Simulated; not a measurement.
# SnAsH5 at 11 levels of theory: results, times and hardware

SnAsH5 has 7 atoms, and is taken here as neutral and with spin multiplicity 1. A run at the CCSD(T)/def2-TZVPP level (168 basis functions) needed 19 s, on 8 threads of an Arm Neoverse V2. Every run below took under a minute.

Neighbour distances: Sn–As 2.60 Å, Sn–H 1.71 Å, As–H 1.52 Å. The geometry need not be a minimum. Single points, computed with an electronic-structure code. Settings: core potential. Each run used 8 threads of an Arm Neoverse V2.

| Method | Basis | Energy (hartree) | Correlation energy (hartree) | HOMO–LUMO gap (eV) | Wall time | Notes |
| --- | --- | --- | --- | --- | --- | --- |
| LDA | def2-TZVPP (168 functions) | −2449.48911 | – | – | 0.50 s |  |
| PBE-D4 | def2-TZVPP (168 functions) | −2452.81857 | – | – | 0.75 s |  |
| B97M-V | def2-TZVPP (168 functions) | −2452.75909 | – | – | 2.9 s |  |
| r²SCAN-D4 | def2-TZVPP (168 functions) | −2453.23616 | – | – | 1.5 s |  |
| B3LYP-D4 | def2-TZVPP (168 functions) | −2453.29831 | – | – | 0.95 s |  |
| PBE0-D4 | def2-TZVPP (168 functions) | −2452.89947 | – | 6.92 | 0.95 s |  |
| ωB97M-V | def2-TZVPP (168 functions) | −2452.97088 | – | – | 3.0 s |  |
| PBE-QIDH | def2-TZVPP (168 functions) | −2452.37645 | – | – | 1.8 s | 13 frozen orbitals |
| MP2 | def2-QZVPP (321 functions) | −2451.60793 | −1.11280 | – | 4.5 s | 13 frozen orbitals |
| RPA@PBE | def2-TZVPP (168 functions) | −2451.36563 | −0.96318 | – | 1.7 s | 13 frozen orbitals |
| CCSD(T) | def2-TZVPP (168 functions) | −2451.10595 | −0.65814 | – | 19 s | 13 frozen orbitals |

With matching settings and hardware, PBE-QIDH/def2-TZVPP took about 0.62 times as long as B97M-V/def2-TZVPP, RPA@PBE/def2-TZVPP about 0.58 times and CCSD(T)/def2-TZVPP about 6.5 times. A ratio under one can come from fewer iterations or a quieter host. No ratio to B97M-V/def2-TZVPP is drawn for B3LYP-D4/def2-TZVPP, PBE0-D4/def2-TZVPP or MP2/def2-QZVPP, because of different settings or a very short run.

The CCSD(T)/def2-TZVPP run was launched with `dft run in.yaml --threads 8 --pin off --events-out ev --progress --plain --max-ram 19148MiB`.

Each time is the wall time of a single run on a host shared with other jobs, which makes it rough. The program was a development build of December 2026, and later builds may differ in speed. Unless noted, its times include a search for a lower state from other starts. The results hold for the settings shown, and need not be converged.
